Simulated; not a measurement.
# What PBE and RPA@PBE cost for GaPH

GaPH has 3 atoms, and is taken here with a charge of +1 and with spin multiplicity 1. A run at the RPA@PBE/cc-pVDZ level (50 basis functions) finished in 13 s, on 1 thread of an Arm Neoverse V2. Every run below took under a minute.

Neighbour distances: Ga–P 2.45 Å, P–H 1.43 Å. Single points, run with an electronic-structure code. Hardware for each run: 1 thread of an Arm Neoverse V2.

| Method | Basis | Energy (hartree) | Correlation energy (hartree) | Wall time | Notes |
| --- | --- | --- | --- | --- | --- |
| BLYP | cc-pVDZ (50 functions) | −2266.52750 | – | 9.0 s | unrestricted |
| PBE | cc-pVDZ (50 functions) | −2265.99647 | – | 9.5 s | unrestricted |
| r²SCAN | cc-pVDZ (50 functions) | −2266.40160 | – | 22 s | unrestricted |
| HF | cc-pVDZ (50 functions) | −2264.26372 | – | 3.2 s | unrestricted |
| B3LYP | cc-pVDZ (50 functions) | −2266.51869 | – | 7.0 s | unrestricted |
| PBE0 | cc-pVDZ (50 functions) | −2266.06381 | – | 8.0 s | unrestricted |
| ωB97M-V | cc-pVDZ (50 functions) | −2266.31787 | – | 32 s | unrestricted |
| B2PLYP | cc-pVDZ (50 functions) | −2265.90137 | – | 9.0 s | 19 frozen orbitals; unrestricted |
| MP2 | aug-cc-pVDZ (72 functions) | −2264.34850 | −0.13831 | 3.9 s | 19 frozen orbitals |
| RPA@PBE | cc-pVDZ (50 functions) | −2264.49093 | −0.25539 | 13 s | 19 frozen orbitals; unrestricted |

No ratio to PBE/cc-pVDZ is drawn for the higher levels, because of different settings or searches for a lower state. ⟨S²⟩ of the unrestricted determinant reaches 1.07, against 0.00 for a pure spin state.

The RPA@PBE/cc-pVDZ run was launched with `dft run in.yaml --threads 1 --pin off --events-out ev --progress --plain --max-ram 2393MiB`.

Times are wall-clock times, each measured once on a shared host, where other jobs can slow it. The times of the program are those of a development build of December 2026. Unless noted, its times include a search for a lower state from other starts. Results belong to these settings; their convergence is not shown here.
